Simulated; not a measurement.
# C3H12BNSi: results and run times by method

C3H12BNSi (SMILES BN([SiH3])C(C)C) has 18 atoms, and is taken here as neutral and with spin multiplicity 1. A run at the CCSD(T)/def2-SVP level (148 basis functions) finished in 8.5 s, on 4 threads of an AMD EPYC 9R45 (Zen 5).

Neighbour distances include: Si–N 1.75 Å, C–N 1.48 Å, B–N 1.40 Å, C–C 1.52 Å. Single points, run with an electronic-structure code. Each one ran with 4 threads of an AMD EPYC 9R45 (Zen 5).

| Method | Basis | Energy (hartree) | Correlation energy (hartree) | HOMO–LUMO gap (eV) | Dipole (D) | Wall time | Notes |
| --- | --- | --- | --- | --- | --- | --- | --- |
| LDA | def2-TZVPP (365 functions) | −487.69294 | – | 5.43 | – | 1.1 s |  |
| revPBE-D4 | def2-TZVPP (365 functions) | −490.67350 | – | 5.60 | – | 1.7 s |  |
| B97M-V | def2-TZVPP (365 functions) | −490.69281 | – | 6.12 | – | 5.5 s |  |
| r²SCAN-D4 | def2-TZVPP (365 functions) | −490.60915 | – | 6.11 | 1.62 | 3.5 s | also forces |
| HSE06-D4 | def2-TZVPP (365 functions) | −490.37495 | – | 6.95 | – | 2.6 s |  |
| LC-ωPBE | def2-TZVPP (365 functions) | −490.54394 | – | 12.67 | – | 2.2 s |  |
| PBE0-D4 | def2-TZVPP (365 functions) | −490.39555 | – | 7.73 | – | 2.4 s |  |
| B2PLYP | def2-TZVPP (365 functions) | −490.45013 | – | – | – | 4.8 s | 10 frozen orbitals |
| MP2 | def2-TZVPP (365 functions) | −489.76335 | −0.97390 | – | – | 3.6 s | 10 frozen orbitals |
| RPA@PBE | def2-TZVPP (365 functions) | −490.41119 | −1.68926 | – | – | 4.6 s | 10 frozen orbitals |
| CCSD(T) | def2-SVP (148 functions) | −489.37013 | −0.90364 | – | – | 8.5 s | 10 frozen orbitals |

At the same numerical settings on the same kind of machine, B2PLYP/def2-TZVPP took about 4.2 times as long as LDA/def2-TZVPP, MP2/def2-TZVPP about 3.1 times and RPA@PBE/def2-TZVPP about 4.0 times. No ratio to LDA/def2-TZVPP is drawn for r²SCAN-D4/def2-TZVPP or CCSD(T)/def2-SVP, since the runs differ in settings.

The CCSD(T)/def2-SVP run was launched with `dft run in.yaml --threads 4 --pin off --events-out ev --progress --plain --max-ram 11315MiB`.

Each time is the wall time of a single run on a shared host, where other jobs can slow it. The program was a development build of December 2026, and later builds may differ in speed. Unless noted, its times include a search for a lower state from other starts. Results belong to these settings; their convergence is not shown here.
